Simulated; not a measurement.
Timings for BN2H4Cl: PBE, CCSD(T) and more

BN2H4Cl has 8 atoms, and is taken here as neutral and with spin multiplicity 1. A run at the CCSD(T)/def2-TZVPP level (191 basis functions) needed 64 s, on 2 threads of an Arm Neoverse V1. Every run below took under five minutes.

Neighbour distances: B–Cl 1.80 Å, B–N 1.32 to 1.60 Å, N–H 1.01 to 1.02 Å. Single points, computed with an electronic-structure code. Hardware for each run: 2 threads of an Arm Neoverse V1.

Method     Basis                       Energy (hartree)  Correlation energy (hartree)  HOMO–LUMO gap (eV)  Wall time  Notes
BLYP-D4    def2-TZVPP (191 functions)  −597.06006        –                             –                   2.7 s
PBE-D4     def2-TZVPP (191 functions)  −596.74344        –                             –                   2.3 s
B97M-V     def2-TZVPP (191 functions)  −596.97222        –                             –                   8.5 s
r²SCAN-D4  def2-TZVPP (191 functions)  −596.99264        –                             –                   4.5 s
HF         STO-3G (28 functions)       −588.79151        –                             –                   0.15 s
B3LYP-D4   def2-TZVPP (191 functions)  −597.13054        –                             –                   2.8 s
PBE0-D4    def2-TZVPP (191 functions)  −596.78943        –                             6.43                3.1 s
ωB97M-V    def2-TZVPP (191 functions)  −597.02255        –                             –                   10 s
B2PLYP     def2-TZVPP (191 functions)  −596.85900        –                             –                   5.5 s      8 frozen orbitals
MP2        def2-QZVPP (361 functions)  −596.34472        −0.78317                      –                   19 s       8 frozen orbitals
RPA@PBE    def2-TZVPP (191 functions)  −596.66604        −1.16453                      –                   6.5 s      8 frozen orbitals
CCSD(T)    def2-TZVPP (191 functions)  −596.33166        −0.78946                      –                   64 s       8 frozen orbitals

On like hardware and at like settings, B2PLYP/def2-TZVPP took about 2.4 times as long as PBE-D4/def2-TZVPP, RPA@PBE/def2-TZVPP about 2.9 times and CCSD(T)/def2-TZVPP about 28 times. No ratio to PBE-D4/def2-TZVPP is drawn for MP2/def2-QZVPP, since the runs differ in settings.

The CCSD(T)/def2-TZVPP run was launched with:
    dft run in.yaml --threads 2 --pin off --events-out ev --progress --plain --max-ram 4352MiB

Times are wall-clock times, each measured once on a shared host, where other jobs can slow it. The times of the program are those of a development build of December 2026. Unless noted, its times include a search for a lower state from other starts. The results hold for the settings shown, and need not be converged.
